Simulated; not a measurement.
C32ClCrF16N8: results and run times by method

C32ClCrF16N8 has 58 atoms, and is taken here with a charge of −1 and with spin multiplicity 3, which need not be its ground state. A run at the PBE0-D4/def2-SVP level (833 basis functions) needed 31 s, on one NVIDIA H100 GPU and 4 threads of an AMD EPYC 7R13 (Zen 3). Every run below took under a minute.

Neighbour distances include: Cr–Cl 2.19 Å, Cr–N 1.98 Å, C–F 1.33 Å, C–N 1.32 to 1.38 Å. Single points, run with an electronic-structure code. Settings: def2-SVP (833 functions); unrestricted; no search from other starts; density fitting. Each one ran with one NVIDIA H100 GPU and 4 threads of an AMD EPYC 7R13 (Zen 3).

Method     Energy (hartree)  Wall time  Notes
PBE-D4     −4753.49648       13 s       started from an earlier run
r²SCAN-D4  −4755.58638       17 s       started from an earlier run
PBE0-D4    −4753.49484       31 s

No ratio to PBE-D4 is drawn for r²SCAN-D4 or PBE0-D4, because of different settings or a start from an earlier run. ⟨S²⟩ of the unrestricted determinant reaches 2.96, against 2.00 for a pure spin state.

The PBE0-D4 run was launched with:
    dft run in.yaml --threads 4 --pin off --events-out ev --progress --plain --max-ram 41984MiB --backend cuda --devices 0, --max-vram 37GiB

Times are wall-clock times, each measured once on a shared host, where other jobs can slow it. Other jobs may have used the GPU too. The program was a development build of December 2026, and later builds may differ in speed. The results hold for the settings shown, and need not be converged.
